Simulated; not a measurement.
What PBE and CCSD(T) cost for Ca3

Ca3 has 3 atoms, and is taken here as neutral and with spin multiplicity 1. A run at the CCSD(T)/def2-TZVPP level (108 basis functions) needed 5.5 s, on 4 threads of an Arm Neoverse V2, building on an earlier run.

Neighbour distances: Ca–Ca 3.92 to 3.93 Å. Single points, computed with an electronic-structure code. Settings: no search from other starts. Each run used 4 threads of an Arm Neoverse V2.

Method     Basis                       Energy (hartree)  Correlation energy (hartree)  HOMO–LUMO gap (eV)  Wall time  Notes
LDA        def2-TZVP (108 functions)   −2027.16947       –                             0.91                0.55 s     started from an earlier run
PBE        def2-TZVP (108 functions)   −2032.02457       –                             0.92                0.90 s     started from an earlier run
r²SCAN     def2-TZVP (108 functions)   −2032.55640       –                             1.00                2.2 s      started from an earlier run
HF         6-31G (81 functions)        −2030.11634       –                             4.60                0.45 s
CAM-B3LYP  def2-TZVP (108 functions)   −2032.76310       –                             3.55                1.5 s      started from an earlier run
LC-ωPBE    def2-TZVP (108 functions)   −2032.18698       –                             4.66                1.3 s      started from an earlier run
ωB97M-V    def2-TZVP (108 functions)   −2032.60074       –                             4.54                5.5 s      started from an earlier run
MP2        def2-TZVP (108 functions)   −2030.85694       −0.62705                      –                   1.1 s      15 frozen orbitals; started from an earlier run
RPA@PBE    def2-TZVP (108 functions)   −2031.20467       −1.00671                      –                   1.7 s      15 frozen orbitals; started from an earlier run
CCSD(T)    def2-TZVPP (108 functions)  −2030.93006       −0.70018                      –                   5.5 s      15 frozen orbitals; started from an earlier run

No ratio to PBE/def2-TZVP is drawn for the higher levels, because of different settings or a start from an earlier run.

The CCSD(T)/def2-TZVPP run was launched with:
    dft run in.yaml --threads 4 --pin off --events-out ev --progress --plain --max-ram 3916MiB

Each time is the wall time of a single run on a host shared with other jobs, which makes it rough. The program was a development build of December 2026, and later builds may differ in speed. The results hold for the settings shown, and need not be converged.
